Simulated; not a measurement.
# How long does CCSD(T) take for LiPH2?

LiPH2 has 4 atoms, and is taken here with a charge of +1 and with spin multiplicity 4, which need not be its ground state. A run at the CCSD(T)/def2-QZVPP level (165 basis functions) finished in 9.0 s, on 4 threads of an Arm Neoverse V1. Every run below took under a minute.

Neighbour distances: P–H 1.42 to 1.43 Å. No bond of normal length joins PH2 and Li, which come within 3.07 Å. Single points, run with an electronic-structure code.

| Method | Basis | Energy (hartree) | Correlation energy (hartree) | Wall time | Hardware | Notes |
| --- | --- | --- | --- | --- | --- | --- |
| PBE | 6-31G (26 functions) | −349.35986 | – | 0.78 s | 1 thread, Intel Xeon Platinum 8488C (Sapphire Rapids) | unrestricted |
| B97M-V | 6-31G (26 functions) | −349.48043 | – | 2.8 s | 1 thread, Intel Xeon Platinum 8488C (Sapphire Rapids) | unrestricted |
| r²SCAN | 6-31G (26 functions) | −349.51554 | – | 1.6 s | 1 thread, Intel Xeon Platinum 8488C (Sapphire Rapids) | unrestricted |
| HF | 6-31G (26 functions) | −348.87446 | – | 0.24 s | 1 thread, Intel Xeon Platinum 8488C (Sapphire Rapids) | unrestricted |
| B3LYP | 6-31G (26 functions) | −349.56850 | – | 0.88 s | 1 thread, Intel Xeon Platinum 8488C (Sapphire Rapids) | unrestricted |
| PBE0 | 6-31G (26 functions) | −349.39291 | – | 0.99 s | 1 thread, Intel Xeon Platinum 8488C (Sapphire Rapids) | unrestricted |
| ωB97M-V | 6-31G (26 functions) | −349.49493 | – | 4.1 s | 1 thread, Intel Xeon Platinum 8488C (Sapphire Rapids) | unrestricted |
| B2PLYP | 6-31G (26 functions) | −349.36921 | – | 1.1 s | 1 thread, Intel Xeon Platinum 8488C (Sapphire Rapids) | 6 frozen orbitals; unrestricted |
| RPA@PBE | 6-31G (26 functions) | −348.97403 | −0.11068 | 1.2 s | 1 thread, Intel Xeon Platinum 8488C (Sapphire Rapids) | 6 frozen orbitals; unrestricted |
| FIC-NEVPT4(SD)(7,6) | 6-31G (26 functions) | −348.92980 | – | 0.72 s | 1 thread, Intel Xeon Platinum 8488C (Sapphire Rapids) | frozen core; restricted open-shell |
| CCSD(T) | 6-31G (26 functions) | −348.93203 | −0.05756 | 0.51 s | 1 thread, Intel Xeon Platinum 8488C (Sapphire Rapids) | 6 frozen orbitals; unrestricted |
| CCSD(T) | def2-QZVPP (165 functions) | −349.11939 | −0.14923 | 9.0 s | 4 threads, Arm Neoverse V1 | 6 frozen orbitals; unrestricted |
| CCSDT(Q) | 6-31G (26 functions) | −348.93237 | −0.05790 | 1.7 s | 1 thread, Intel Xeon Platinum 8488C (Sapphire Rapids) | 6 frozen orbitals; unrestricted |
| CCSDTQ | 6-31G (26 functions) | −348.93238 | −0.05791 | 15 s | 1 thread, Intel Xeon Platinum 8488C (Sapphire Rapids) | 6 frozen orbitals; unrestricted |
| full CI | 6-31G (26 functions) | −348.93237 | – | 13 s | 1 thread, Intel Xeon Platinum 8488C (Sapphire Rapids) | 6 frozen orbitals; restricted open-shell |

No ratio to PBE/6-31G is drawn for the higher levels, because of different hardware or settings or searches for a lower state. CCSDTQ/6-31G lies 0.35 millihartree below CCSD(T)/6-31G.

The CCSD(T)/def2-QZVPP run was launched with `dft run in.yaml --threads 4 --pin off --events-out ev --progress --plain --max-ram 9574MiB`.

Times are wall-clock times, each measured once on a shared host, where other jobs can slow it. The times of the program are those of a development build of December 2026. Unless noted, its times include a search for a lower state from other starts. Results belong to these settings; their convergence is not shown here.
